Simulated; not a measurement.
# Timings for PtAu2: PBE, RPA@HF and more

PtAu2 has 3 atoms, and is taken here with a charge of −1 and with spin multiplicity 2. A run at the RPA@HF/def2-TZVPD level (129 basis functions) took 36 s, on 2 threads of an Arm Neoverse V1. Every run below took under a minute.

Neighbour distances: Au–Au 2.86 Å, Pt–Au 2.58 Å. Single points, run with an electronic-structure code. Settings: def2-TZVPD (129 functions); unrestricted; core potential. Each one ran with 2 threads of an Arm Neoverse V1.
- PBE-D4 (no search from other starts; started from an earlier run): 6.5 s; energy −391.04762 hartree
- r²SCAN-D4 (no search from other starts; started from an earlier run): 19 s; energy −391.07321 hartree
- PBE0-D4: 38 s; energy −390.88047 hartree

No ratio to PBE-D4 is drawn for r²SCAN-D4 or PBE0-D4, because of different settings or a start from an earlier run. The highest filled level lies above zero in at least one run, where the extra charge is then held only by the finite basis.

Another geometry was used too. Neighbour distances: Au–Au 2.88 Å, Pt–Au 2.61 to 2.65 Å. The geometry need not be a minimum. Single point, computed with an electronic-structure code. Settings: def2-TZVPD (129 functions); restricted open-shell; no search from other starts; core potential. RPA@HF (no frozen orbitals) took 36 s on 2 threads of an Arm Neoverse V1. Result: energy −389.28087 hartree, correlation energy −1.25377 hartree.

The RPA@HF run was launched with `dft run in.yaml --threads 2 --pin off --events-out ev --progress --plain --max-ram 4352MiB`.

Each time is the wall time of a single run on a shared host, where other jobs can slow it. The times of the program are those of a development build of December 2026. Unless noted, its times include a search for a lower state from other starts. The results hold for the settings shown, and need not be converged.
